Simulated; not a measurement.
NbInO4 at 6 levels of theory: results, times and hardware

The system is a crystal of composition NbInO4. A run at the HSE06 level (12 atoms, 4×4×4 k mesh) finished in 2.7 min, on 8 threads of an Intel Xeon Platinum 8259CL (Cascade Lake). Every run below took under five minutes.

Cell: 12 atoms, space group P2/c, edges of 4.858, 5.797 and 5.153 Å, angles of 90°, 91° and 90°, 12.09 Å³ per atom. Single points with forces and stress, computed with an electronic-structure code. Settings: no spin polarisation.

Method   Basis        k mesh  Gap (eV)  Pressure (GPa)  Largest force (eV/Å)  Wall time  Hardware                                              Notes
PBE      PAW, 420 eV  6×4×6   3.30      5.4             0.086                 7.0 s      8 threads, Intel Xeon Platinum 8259CL (Cascade Lake)  also bands on a path
r²SCAN   PAW, 500 eV  6×4×6   3.79      0.0             0.005                 9.7 s      8 threads, Intel Xeon Platinum 8259CL (Cascade Lake)  also bands on a path
HSE06    PAW, 420 eV  4×4×4   4.87      −2.4            0.365                 2.7 min    8 threads, Intel Xeon Platinum 8259CL (Cascade Lake)  also bands on a path and fields on a grid
LC-ωPBE  PAW, 420 eV  4×4×4   10.42     −5.5            0.516                 92 s       8 threads, Intel Xeon Platinum 8259CL (Cascade Lake)
PBE0     PAW, 420 eV  4×4×4   5.63      −2.4            0.363                 3.1 min    8 threads, Intel Xeon Platinum 8259CL (Cascade Lake)  also bands on a path
PBE0     PAW, 420 eV  4×4×4   5.63      −2.4            0.362                 1.7 min    1 × NVIDIA H100 + 2 threads, AMD EPYC 7R13 (Zen 3)    also bands on a path and fields on a grid

No ratio to PBE is drawn for the higher levels, since the runs differ in hardware or settings.

Starting cell: 12 atoms, space group P2/c, edges of 4.896, 5.874 and 5.199 Å, angles of 90°, 91° and 90°, 12.46 Å³ per atom. Relaxations of cell and atoms, run with an electronic-structure code. Settings: a 6×4×4 k mesh; no spin polarisation. Each one ran with 8 threads of an Intel Xeon Platinum 8259CL (Cascade Lake).

Method  Basis        Relaxed volume (Å³/atom)  Gap (eV)  Wall time
PBEsol  PAW, 420 eV  12.05                     3.23      25 s
r²SCAN  PAW, 500 eV  12.09                     3.77      38 s

No cost ratio is given, since the runs differ in settings.

The HSE06 run was launched with:
    dft run input.yaml --threads 8 --pin off --max-ram 20275MiB --backend cpu --events-out ev --progress --plain --runs-dir out

Times are wall-clock times, each measured once on a shared host, where other jobs can slow it. Other jobs may have used the GPU too. The program was a development build of December 2026, and later builds may differ in speed. Gaps are read on the k mesh, which can miss the band edges. The results hold for the settings shown, and need not be converged.
